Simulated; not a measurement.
# The cost of calculations on CHAlClN

CHAlClN has 5 atoms, and is taken here with a charge of +1 and with spin multiplicity 2. A run at the CCSD(T)/def2-QZVPP level (284 basis functions) finished in 48 s, on one NVIDIA H100 GPU and 2 threads of an AMD EPYC 7R13 (Zen 3). Every run below took under a minute.

Neighbour distances: Al–Cl 2.08 Å, Al–C 1.93 Å, C–N 1.15 Å, Al–H 1.56 Å. Single points, computed with an electronic-structure code. Settings: unrestricted.

| Method | Basis | Energy (hartree) | Correlation energy (hartree) | Wall time | Hardware | Notes |
| --- | --- | --- | --- | --- | --- | --- |
| PBE-D4 | def2-TZVPP (160 functions) | −795.35934 | – | 7.0 s | 2 threads, AMD EPYC 7R13 (Zen 3) |  |
| r²SCAN-D4 | def2-TZVPP (160 functions) | −795.67588 | – | 13 s | 2 threads, AMD EPYC 7R13 (Zen 3) |  |
| B3LYP-D4 | def2-TZVPP (160 functions) | −795.82080 | – | 15 s | 2 threads, AMD EPYC 7R13 (Zen 3) |  |
| PBE0-D4 | def2-TZVPP (160 functions) | −795.39543 | – | 11 s | 2 threads, AMD EPYC 7R13 (Zen 3) |  |
| ωB97M-V | def2-TZVPP (160 functions) | −795.69809 | – | 30 s | 2 threads, AMD EPYC 7R13 (Zen 3) |  |
| B2PLYP | def2-TZVPP (160 functions) | −795.45306 | – | 19 s | 2 threads, AMD EPYC 7R13 (Zen 3) | 12 frozen orbitals |
| CCSD(T) | def2-TZVPP (160 functions) | −794.62881 | −0.58792 | 18 s | 1 × NVIDIA H100 + 2 threads, AMD EPYC 7R13 (Zen 3) | 12 frozen orbitals |
| CCSD(T) | def2-QZVPP (284 functions) | −794.69449 | −0.62990 | 48 s | 1 × NVIDIA H100 + 2 threads, AMD EPYC 7R13 (Zen 3) | 12 frozen orbitals |

No ratio to PBE-D4/def2-TZVPP is drawn for the higher levels, because of different hardware or settings or searches for a lower state.

The CCSD(T)/def2-QZVPP run was launched with `dft run in.yaml --threads 2 --pin off --events-out ev --progress --plain --max-ram 22528MiB --backend cuda --devices 0, --max-vram 18GiB`.

Each time is the wall time of a single run on a shared host, where other jobs can slow it. Other jobs may have used the GPU too. The program was a development build of December 2026, and later builds may differ in speed. Unless noted, its times include a search for a lower state from other starts. Results belong to these settings; their convergence is not shown here.
